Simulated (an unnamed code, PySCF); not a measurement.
# The cost of calculations on C3H5FS

C3H5FS (SMILES CSC=CF) has 10 atoms, and is taken here as neutral and with spin multiplicity 1. An NMR calculation at the PBE0/cc-pVTZ level (224 basis functions) needed 18 s in PySCF, on 1 thread of an Arm Neoverse V1.

Neighbour distances: C–S 1.74 to 1.82 Å, C–F 1.35 Å, C–C 1.33 Å, C–H 1.08 to 1.09 Å. NMR calculations, computed with PySCF 2.14.0 (with in-house routines). Settings: density fitting.

| Method | Basis | Mean C shielding (ppm) | Mean H shielding (ppm) | HOMO–LUMO gap (eV) | Wall time | Hardware | Notes |
| --- | --- | --- | --- | --- | --- | --- | --- |
| revPBE | pcSseg-1 (117 functions) | 88.9 | 27.81 | 4.55 | 11 s | 1 thread, Arm Neoverse V1 |  |
| B3LYP | pcSseg-1 (117 functions) | 84.3 | 27.89 | 6.18 | 7.2 s | 1 thread, AMD EPYC 7B13 (Zen 3) | also field gradients |
| PBE0 | cc-pVTZ (224 functions) | 94.5 | 27.70 | 6.57 | 18 s | 1 thread, Arm Neoverse V1 |  |

No ratio to revPBE/pcSseg-1 is drawn for B3LYP/pcSseg-1 or PBE0/cc-pVTZ, since the runs differ in hardware or settings.

Another geometry was used too. Neighbour distances: C–S 1.75 to 1.82 Å, C–F 1.35 Å, C–C 1.32 Å, C–H 1.08 to 1.09 Å. Single point, computed with the unnamed code. Settings: def2-SVP (99 functions); no search from other starts; r²SCAN-D4. Result: energy −614.89019 hartree.

The r²SCAN-D4/def2-SVP run was launched with `dft run input.yaml --threads 2 --pin off --max-ram 4350MiB --events-out events.jsonl --progress --plain --runs-dir runs`.

Times are wall-clock times, each measured once on a shared host, where other jobs can slow it. The unnamed code was a development build of December 2026. The results hold for the settings shown, and need not be converged.
